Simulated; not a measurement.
How long does CCSDT(Q) take for CHAlB?

CHAlB has 4 atoms, and is taken here with a charge of +1 and with spin multiplicity 5, which need not be its ground state. A run at the CCSDT(Q)/cc-pVDZ level (51 basis functions) finished in 24 s, on 1 thread of an Intel Xeon at 2.6 GHz. Every run below took under a minute.

Neighbour distances: Al–C 1.88 Å, Al–B 2.27 Å, B–C 1.41 Å, C–H 1.08 Å. Single points, run with an electronic-structure code. Settings: cc-pVDZ (51 functions). Each one ran with 1 thread of an Intel Xeon at 2.6 GHz.

Method    Energy (hartree)  Correlation energy (hartree)  Wall time  Notes
PBE       −305.21404        –                             0.97 s     unrestricted
r²SCAN    −305.38801        –                             2.7 s      unrestricted; also forces
HF        −304.60400        –                             0.66 s     unrestricted
B3LYP     −305.46182        –                             1.5 s      unrestricted
PBE0      −305.25088        –                             1.9 s      unrestricted; also forces
r²SCAN0   −305.38006        –                             2.7 s      unrestricted
B2PLYP    −305.25120        –                             1.8 s      7 frozen orbitals; unrestricted
MP2       −304.77104        −0.17069                      0.75 s     7 frozen orbitals; restricted open-shell
RPA@PBE   −304.91979        −0.33436                      1.6 s      7 frozen orbitals; unrestricted
CCSD(T)   −304.80532        −0.20131                      5.5 s      7 frozen orbitals; unrestricted; also forces
CCSDT(Q)  −304.80714        −0.20314                      24 s       7 frozen orbitals; unrestricted

No ratio to PBE is drawn for the higher levels, because of different settings or searches for a lower state. CCSDT(Q) lies 1.82 millihartree below CCSD(T).

The CCSDT(Q) run was launched with:
    dft run in.yaml --threads 1 --pin off --events-out ev --progress --plain --max-ram 2393MiB

Each time is the wall time of a single run on a host shared with other jobs, which makes it rough. The times of the program are those of a development build of December 2026. Unless noted, its times include a search for a lower state from other starts. Results belong to these settings; their convergence is not shown here.
